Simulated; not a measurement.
# The cost of calculations on Li3Ag2Ge3

The system is a crystal of composition Li3Ag2Ge3. A run at the r²SCAN level (16 atoms, 5×5×5 k mesh) needed 15 s, on 1 thread of an AMD EPYC 9R45 (Zen 5). Every run below took under a minute.

Cell: 16 atoms, space group Pn-3m, edges of 6.439 Å, angles of 90°, 16.68 Å³ per atom. Single points with forces, stress, populations and field gradients, computed with an electronic-structure code. Settings: a 5×5×5 k mesh; no spin polarisation. Hardware for each run: 1 thread of an AMD EPYC 9R45 (Zen 5).

| Method | Basis | Gap (eV) | Pressure (GPa) | Wall time |
| --- | --- | --- | --- | --- |
| PBE | PAW, 420 eV | none | −0.3 | 7.9 s |
| r²SCAN | PAW, 500 eV | none | −1.9 | 15 s |

No ratio is drawn from the two times, since the runs differ in settings.

The r²SCAN run was launched with `dft run input.yaml --threads 1 --pin off --max-ram 3072MiB --backend cpu --events-out ev --progress --plain --runs-dir out`.

Each time is the wall time of a single run on a host shared with other jobs, which makes it rough. The program was a development build of December 2026, and later builds may differ in speed. The results hold for the settings shown, and need not be converged.
